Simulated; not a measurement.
CH3GeK at 3 levels of theory: results, times and hardware

CH3GeK (SMILES [CH3][Ge][K]) has 6 atoms, and is taken here as neutral and with spin multiplicity 3, which need not be its ground state. A run at the CCSD(T)/def2-TZVPP level (154 basis functions) finished in 2.1 min, on 2 threads of an Intel Xeon at 2.7 GHz. Every run below took under five minutes.

Neighbour distances: K–Ge 3.05 Å, Ge–C 2.04 Å, C–H 1.10 Å. Single points, run with an electronic-structure code. Settings: unrestricted. Each run used 2 threads of an Intel Xeon at 2.7 GHz.

Method   Basis                       Energy (hartree)  Correlation energy (hartree)  Dipole (D)  Wall time  Notes
PBE0     def2-TZVPD (154 functions)  −2716.33622       –                             8.97        12 s       also forces
CCSD(T)  def2-TZVPP (154 functions)  −2714.74263       −0.60917                      –           2.1 min    15 frozen orbitals

No cost ratio is given, since the runs differ in settings.

Another geometry was used too. Neighbour distances: K–Ge 3.17 Å, Ge–C 2.04 Å, C–H 1.09 Å. Single point, run with an electronic-structure code. Settings: def2-SVP (85 functions); unrestricted; no search from other starts. r²SCAN-D4 took 2.6 s on 2 threads of an Intel Xeon at 2.7 GHz. Result: energy −2716.36544 hartree.

The CCSD(T)/def2-TZVPP run was launched with:
    dft run input.yaml --threads 2 --pin off --max-ram 4350MiB --events-out events.jsonl --progress --plain --runs-dir runs

Each time is the wall time of a single run on a shared host, where other jobs can slow it. The times of the program are those of a development build of December 2026. Unless noted, its times include a search for a lower state from other starts. Results belong to these settings; their convergence is not shown here.
